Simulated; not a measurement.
# Timings for SnH3S: PBE, CCSD(T) and more

SnH3S (SMILES [SH][SnH2+]) has 5 atoms, and is taken here with a charge of +1 and with spin multiplicity 1. A run at the CCSD(T)/def2-TZVPP level (134 basis functions) took 6.0 s, on 2 threads of an Arm Neoverse V2. Every run below took under ten seconds.

Neighbour distances: Sn–S 2.30 Å, Sn–H 1.68 Å, S–H 1.35 Å. Single points, run with an electronic-structure code. Settings: def2-TZVPP (134 functions); core potential. Each run used 2 threads of an Arm Neoverse V2.
- PBE-D4: 1.0 s; energy −613.84908 hartree
- r²SCAN-D4: 2.6 s; energy −614.07481 hartree
- B3LYP-D4: 1.6 s; energy −614.12161 hartree
- PBE0-D4: 1.4 s; energy −613.89033 hartree, HOMO–LUMO gap 5.25 eV
- ωB97M-V: 5.0 s; energy −613.94236 hartree
- CCSD(T) (9 frozen orbitals): 6.0 s; energy −612.90525 hartree, correlation energy −0.52310 hartree

On like hardware and at like settings, r²SCAN-D4 took about 2.6 times as long as PBE-D4, ωB97M-V about 5.0 times and CCSD(T) about 6.0 times.

The CCSD(T) run was launched with `dft run in.yaml --threads 2 --pin off --events-out ev --progress --plain --max-ram 4352MiB`.

Each time is the wall time of a single run on a host shared with other jobs, which makes it rough. The times of the program are those of a development build of December 2026. Unless noted, its times include a search for a lower state from other starts. Results belong to these settings; their convergence is not shown here.
